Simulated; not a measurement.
What PBE and CCSD(T) cost for BH4O

BH4O has 6 atoms, and is taken here with a charge of +1 and with spin multiplicity 1. A run at the CCSD(T)/def2-TZVPP level (118 basis functions) finished in 3.0 s, on 2 threads of an Arm Neoverse V2. Every run below took under ten seconds.

Neighbour distances: B–O 1.21 Å, O–H 1.00 Å, B–H 1.17 Å, H–H 0.76 Å. No bond of normal length joins BH2O and H2, which come within 1.49 Å. Single points, run with an electronic-structure code. Settings: def2-TZVPP (118 functions). Each one ran with 2 threads of an Arm Neoverse V2.

Method     Energy (hartree)  Correlation energy (hartree)  HOMO–LUMO gap (eV)  Wall time  Notes
PBE-D4     −102.07314        –                             –                   0.60 s
r²SCAN-D4  −102.14392        –                             –                   1.2 s
B3LYP-D4   −102.21866        –                             –                   0.80 s
PBE0-D4    −102.07986        –                             11.37               0.65 s
ωB97M-V    −102.15636        –                             –                   2.3 s
CCSD(T)    −102.00455        −0.37572                      –                   3.0 s      2 frozen orbitals

With matching settings and hardware, ωB97M-V took about 1.9 times as long as r²SCAN-D4, and CCSD(T) about 2.5 times. No ratio to r²SCAN-D4 is drawn for B3LYP-D4 or PBE0-D4, because of a very short run.

The CCSD(T) run was launched with:
    dft run in.yaml --threads 2 --pin off --events-out ev --progress --plain --max-ram 4352MiB

Each time is the wall time of a single run on a shared host, where other jobs can slow it. The times of the program are those of a development build of December 2026. Unless noted, its times include a search for a lower state from other starts. Results belong to these settings; their convergence is not shown here.
